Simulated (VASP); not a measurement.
# What LDA and r²SCAN cost for KV3Se2O12

The system is a periodic cell of composition KV3Se2O12. A run at the r²SCAN level (36 atoms, 4×4×2 k mesh) took 18 min in VASP, with 4 MPI ranks on an Intel Xeon Platinum 8559C (Emerald Rapids).

Cell: 36 atoms, space group P6_3, edges of 7.121, 7.121 and 11.400 Å, angles of 90°, 90° and 120°, 13.91 Å³ per atom. Single points with forces, stress and field gradients, computed with VASP 6.6.1. Settings: a 4×4×2 k mesh; no spin polarisation.

| Method | Basis | Gap (eV) | Pressure (GPa) | Largest force (eV/Å) | Wall time | Hardware |
| --- | --- | --- | --- | --- | --- | --- |
| LDA | PAW (K_sv, O, Se, V_sv), 520 eV | 2.49 | −5.3 | 0.448 | 5.7 min | 4 MPI ranks, Intel Xeon 6975P-C (Granite Rapids) |
| r²SCAN | PAW (K_sv, O, Se, V_sv), 580 eV | 2.82 | −1.9 | 0.423 | 18 min | 4 MPI ranks, Intel Xeon Platinum 8559C (Emerald Rapids) |

No cost ratio is given, since the runs differ in hardware and settings. The time of r²SCAN includes a first step with PBE, which took 7.8 min.

Each step of the r²SCAN run was launched with `mpirun -np 4 vasp_std > vasp.out`.

Each time is the wall time of a single run on a shared host, where other jobs can slow it. Gaps are read on the k mesh, which can miss the band edges. The results hold for the settings shown, and need not be converged.
